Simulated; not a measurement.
# CH4BFOS at 11 levels of theory: results, times and hardware

CH4BFOS (SMILES OCB(F)S) has 9 atoms, and is taken here as neutral and with spin multiplicity 1. A run at the CCSD(T)/def2-TZVPP level (222 basis functions) needed 3.1 min, on 2 threads of an Arm Neoverse V1.

Neighbour distances include: B–S 1.80 Å, C–O 1.41 Å, B–F 1.33 Å, B–C 1.57 Å. Single points, computed with an electronic-structure code. Each one ran with 2 threads of an Arm Neoverse V1.

| Method | Basis | Energy (hartree) | Correlation energy (hartree) | HOMO–LUMO gap (eV) | Dipole (D) | Wall time | Notes |
| --- | --- | --- | --- | --- | --- | --- | --- |
| LDA | def2-TZVPP (222 functions) | −635.62417 | – | 4.74 | – | 1.9 s |  |
| revPBE-D4 | def2-TZVPP (222 functions) | −638.68599 | – | 4.93 | – | 3.1 s |  |
| B97M-V | def2-TZVPP (222 functions) | −638.67131 | – | 5.80 | – | 13 s |  |
| r²SCAN-D4 | def2-TZVPP (222 functions) | −638.67517 | – | 5.58 | 1.35 | 7.5 s | also forces |
| CAM-B3LYP-D4 | def2-TZVPP (222 functions) | −638.75125 | – | 10.03 | – | 6.0 s |  |
| HSE06-D4 | def2-TZVPP (222 functions) | −638.40791 | – | 6.68 | – | 5.5 s |  |
| PBE0-D4 | def2-TZVPP (222 functions) | −638.42707 | – | 7.47 | – | 4.4 s |  |
| PBE-QIDH | def2-TZVPP (222 functions) | −638.30500 | – | – | – | 9.0 s | 9 frozen orbitals |
| MP2 | def2-QZVPP (418 functions) | −637.94296 | −1.00831 | – | – | 37 s | 9 frozen orbitals |
| RPA@PBE | def2-TZVPP (222 functions) | −638.33794 | −1.48379 | – | – | 8.1 s | 9 frozen orbitals |
| CCSD(T) | def2-TZVPP (222 functions) | −637.91540 | −1.00281 | – | – | 3.1 min | 9 frozen orbitals |

On like hardware and at like settings, PBE-QIDH/def2-TZVPP took about 4.8 times as long as LDA/def2-TZVPP, RPA@PBE/def2-TZVPP about 4.3 times and CCSD(T)/def2-TZVPP about 99 times. No ratio to LDA/def2-TZVPP is drawn for r²SCAN-D4/def2-TZVPP or MP2/def2-QZVPP, since the runs differ in settings.

The CCSD(T)/def2-TZVPP run was launched with `dft run in.yaml --threads 2 --pin off --events-out ev --progress --plain --max-ram 4352MiB`.

Times are wall-clock times, each measured once on a host shared with other jobs, which makes it rough. The program was a development build of December 2026, and later builds may differ in speed. Unless noted, its times include a search for a lower state from other starts. The results hold for the settings shown, and need not be converged.
